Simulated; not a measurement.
The cost of calculations on C8H14Ge

C8H14Ge has 23 atoms, and is taken here as neutral and with spin multiplicity 3, which need not be its ground state. A run at the PBE0-D4/def2-TZVP level (380 basis functions) needed 50 s, on 4 threads of an Arm Neoverse V2.

Neighbour distances: Ge–C 1.95 to 1.97 Å, C–C 1.34 to 1.53 Å, C–H 1.10 Å. Single points, computed with an electronic-structure code. Settings: def2-TZVP (380 functions); unrestricted; no search from other starts. Hardware for each run: 4 threads of an Arm Neoverse V2.

Method     Energy (hartree)  Wall time  Notes
PBE-D4     −2389.43577       16 s       started from an earlier run
r²SCAN-D4  −2389.97831       36 s       started from an earlier run
PBE0-D4    −2389.53755       50 s

No ratio to PBE-D4 is drawn for r²SCAN-D4 or PBE0-D4, because of different settings or a start from an earlier run.

The PBE0-D4 run was launched with:
    dft run in.yaml --threads 4 --pin off --events-out ev --progress --plain --max-ram 6963MiB

Each time is the wall time of a single run on a shared host, where other jobs can slow it. The program was a development build of December 2026, and later builds may differ in speed. Results belong to these settings; their convergence is not shown here.
